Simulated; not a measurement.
Timings for CH5MoNOS2: LDA, CCSD(T) and more

CH5MoNOS2 (SMILES C[O][Mo]([NH2])(=[S])=[S]) has 11 atoms, and is taken here as neutral and with spin multiplicity 1. A run at the CCSD(T)/def2-SVP level (134 basis functions) needed 33 s, on 4 threads of an Arm Neoverse V1. Every run below took under a minute.

Neighbour distances include: Mo–S 2.11 Å, Mo–O 1.85 Å, Mo–N 1.91 Å, C–O 1.41 Å. Single points, computed with an electronic-structure code. Settings: core potential. Hardware for each run: 4 threads of an Arm Neoverse V1.

Method     Basis                       Energy (hartree)  Correlation energy (hartree)  HOMO–LUMO gap (eV)  Dipole (D)  Wall time  Notes
LDA        def2-TZVPP (303 functions)  −1031.76006       –                             2.45                –           2.7 s
BLYP-D4    def2-TZVPP (303 functions)  −1035.92230       –                             2.43                –           4.5 s
B97M-V     def2-TZVPP (303 functions)  −1035.72098       –                             2.82                –           19 s
r²SCAN-D4  def2-TZVPP (303 functions)  −1035.85656       –                             2.71                3.98        11 s       also forces
HSE06-D4   def2-TZVPP (303 functions)  −1035.44156       –                             3.43                –           7.5 s
PBE0-D4    def2-TZVPP (303 functions)  −1035.46490       –                             4.19                –           7.5 s
ωB97X-V    def2-TZVPP (303 functions)  −1035.69583       –                             8.27                –           16 s
B2PLYP     def2-TZVPP (303 functions)  −1035.49283       –                             –                   –           14 s       13 frozen orbitals
MP2        def2-TZVPP (303 functions)  −1034.45942       −1.61218                      –                   –           11 s       13 frozen orbitals
RPA@PBE    def2-TZVPP (303 functions)  −1035.11526       −2.36119                      –                   –           12 s       13 frozen orbitals
CCSD(T)    def2-SVP (134 functions)    −1033.59904       −1.26212                      –                   –           33 s       13 frozen orbitals

On like hardware and at like settings, B2PLYP/def2-TZVPP took about 5.3 times as long as LDA/def2-TZVPP, MP2/def2-TZVPP about 4.1 times and RPA@PBE/def2-TZVPP about 4.5 times. No ratio to LDA/def2-TZVPP is drawn for r²SCAN-D4/def2-TZVPP or CCSD(T)/def2-SVP, since the runs differ in settings.

The CCSD(T)/def2-SVP run was launched with:
    dft run in.yaml --threads 4 --pin off --events-out ev --progress --plain --max-ram 11315MiB

Times are wall-clock times, each measured once on a host shared with other jobs, which makes it rough. The times of the program are those of a development build of December 2026. Unless noted, its times include a search for a lower state from other starts. The results hold for the settings shown, and need not be converged.
